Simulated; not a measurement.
# What HF and r²SCAN cost for CH4MgSi

CH4MgSi (SMILES C[Si][MgH]) has 7 atoms, and is taken here as neutral and with spin multiplicity 1. A run at the r²SCAN-D4/def2-SVP level (70 basis functions) took 1.9 s, on 2 threads of an Intel Xeon at 2.5 GHz (Skylake/Cascade Lake). Every run below took under ten seconds.

Neighbour distances: Mg–Si 2.48 Å, Si–C 1.95 Å, Mg–H 1.84 Å, C–H 1.09 Å. Single points, run with an electronic-structure code. Each one ran with 2 threads of an Intel Xeon at 2.5 GHz (Skylake/Cascade Lake).
- r²SCAN-D4 (def2-SVP, 70 functions; no search from other starts): 1.9 s; energy −529.69168 hartree
- HF (STO-3G, 27 functions): 0.29 s; energy −522.27550 hartree

No ratio is drawn from the two times, since the runs differ in settings.

The r²SCAN-D4/def2-SVP run was launched with `dft run input.yaml --threads 2 --pin off --max-ram 4350MiB --events-out events.jsonl --progress --plain --runs-dir runs`.

Times are wall-clock times, each measured once on a shared host, where other jobs can slow it. The program was a development build of December 2026, and later builds may differ in speed. Unless noted, its times include a search for a lower state from other starts. Results belong to these settings; their convergence is not shown here.
